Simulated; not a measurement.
# What PBE and CCSD(T) cost for C3HS

C3HS has 5 atoms, and is taken here as neutral and with spin multiplicity 2. A run at the CCSD(T)/def2-TZVPP level (149 basis functions) needed 29 s, on 2 threads of an Arm Neoverse V1. Every run below took under a minute.

Neighbour distances: C–S 1.59 Å, C–C 1.33 to 1.45 Å, C–H 1.08 Å. Single points, run with an electronic-structure code. Settings: def2-TZVPP (149 functions); unrestricted. Each run used 2 threads of an Arm Neoverse V1.

| Method | Energy (hartree) | Correlation energy (hartree) | Wall time | Notes |
| --- | --- | --- | --- | --- |
| PBE-D4 | −512.69896 | – | 2.2 s |  |
| r²SCAN-D4 | −512.91386 | – | 5.5 s |  |
| B3LYP-D4 | −513.02746 | – | 3.3 s |  |
| PBE0-D4 | −512.72658 | – | 3.4 s |  |
| ωB97M-V | −512.93788 | – | 13 s |  |
| CCSD(T) | −512.26392 | −0.65121 | 29 s | 8 frozen orbitals |

No ratio to PBE-D4 is drawn for the higher levels, because of different settings or searches for a lower state. The T1 diagnostic reaches 0.048, so coupled cluster is less dependable here than usual.

The CCSD(T) run was launched with `dft run in.yaml --threads 2 --pin off --events-out ev --progress --plain --max-ram 4352MiB`.

Times are wall-clock times, each measured once on a shared host, where other jobs can slow it. The times of the program are those of a development build of December 2026. Unless noted, its times include a search for a lower state from other starts. Results belong to these settings; their convergence is not shown here.
